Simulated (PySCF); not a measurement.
# The cost of calculations on CH3F4NSi

CH3F4NSi (SMILES N[SiH](F)C(F)(F)F) has 10 atoms, and is taken here as neutral and with spin multiplicity 1. An NMR calculation at the PBE0/pcSseg-1 level (141 basis functions) took 11 s in PySCF, on 1 thread of an Arm Neoverse V1. Every run below took under a minute.

Neighbour distances include: Si–F 1.63 Å, Si–N 1.69 Å, Si–C 1.92 Å, C–F 1.34 to 1.35 Å. NMR calculations, run with PySCF 2.14.0 (with in-house routines). Settings: pcSseg-1 (141 functions); density fitting. Each run used 1 thread of an Arm Neoverse V1.

| Method | Mean C shielding (ppm) | Mean H shielding (ppm) | HOMO–LUMO gap (eV) | Wall time |
| --- | --- | --- | --- | --- |
| B97-D | 46.8 | 28.85 | 6.82 | 16 s |
| KT3 | 54.0 | 28.72 | 6.62 | 17 s |
| B97-2 | 54.5 | 28.77 | 8.85 | 12 s |
| PBE0 | 53.7 | 28.59 | 9.15 | 11 s |
| WP04 | 36.7 | 29.11 | 8.39 | 12 s |

On like hardware and at like settings, PBE0 took about 0.71 times as long as B97-D. A ratio under one can come from fewer iterations or a quieter host.

Times are wall-clock times, each measured once on a shared host, where other jobs can slow it. Results belong to these settings; their convergence is not shown here.
